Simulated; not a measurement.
# The cost of calculations on C3H7FOS2

C3H7FOS2 (SMILES CSSCOCF) has 14 atoms, and is taken here as neutral and with spin multiplicity 1. A run at the CCSD(T)/def2-SVP level (141 basis functions) took 28 s, on 4 threads of an Arm Neoverse V1. Every run below took under a minute.

Neighbour distances include: S–S 2.08 Å, C–S 1.83 to 1.84 Å, C–F 1.38 Å, C–O 1.39 to 1.42 Å. Single points, run with an electronic-structure code. Each one ran with 4 threads of an Arm Neoverse V1.
- MP2 (def2-TZVPP, 337 functions; 15 frozen orbitals): 8.7 s; energy −1088.52355 hartree, correlation energy −1.35315 hartree
- CCSD(T) (def2-SVP, 141 functions; 15 frozen orbitals): 28 s; energy −1087.69019 hartree, correlation energy −1.15062 hartree

No ratio is drawn from the two times, since the runs differ in settings.

Another geometry was used too. Neighbour distances include: S–S 2.02 Å, C–S 1.83 to 1.87 Å, C–F 1.37 Å, C–O 1.37 to 1.39 Å. Single point, run with an electronic-structure code. Settings: def2-SVP (141 functions); no search from other starts. r²SCAN-D4 took 2.0 s on 4 threads of an Arm Neoverse V1. Result: energy −1089.28722 hartree.

The CCSD(T)/def2-SVP run was launched with `dft run input.yaml --threads 4 --pin off --max-ram 7830MiB --events-out events.jsonl --progress --plain --runs-dir runs`.

Each time is the wall time of a single run on a shared host, where other jobs can slow it. The program was a development build of December 2026, and later builds may differ in speed. Unless noted, its times include a search for a lower state from other starts. Results belong to these settings; their convergence is not shown here.
